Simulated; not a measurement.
# What HF and r²SCAN cost for C5H4BrN

C5H4BrN (SMILES N#CC=C1CC1Br) has 11 atoms, and is taken here as neutral and with spin multiplicity 1. A run at the r²SCAN-D4/def2-SVP level (136 basis functions) finished in 2.6 s, on 2 threads of an Intel Xeon at 2.7 GHz.

Neighbour distances: C–Br 1.94 Å, C–N 1.15 Å, C–C 1.32 to 1.51 Å, C–H 1.08 Å. Single points, computed with an electronic-structure code. Each run used 2 threads of an Intel Xeon at 2.7 GHz.

| Method | Basis | Energy (hartree) | Wall time | Notes |
| --- | --- | --- | --- | --- |
| r²SCAN-D4 | def2-SVP (136 functions) | −2821.10838 | 2.6 s | no search from other starts |
| HF | STO-3G (52 functions) | −2787.65040 | 0.43 s |  |

No cost ratio is given, since the runs differ in settings.

The r²SCAN-D4/def2-SVP run was launched with `dft run input.yaml --threads 2 --pin off --max-ram 5220MiB --events-out events.jsonl --progress --plain --runs-dir runs`.

Each time is the wall time of a single run on a shared host, where other jobs can slow it. The program was a development build of December 2026, and later builds may differ in speed. Unless noted, its times include a search for a lower state from other starts. The results hold for the settings shown, and need not be converged.
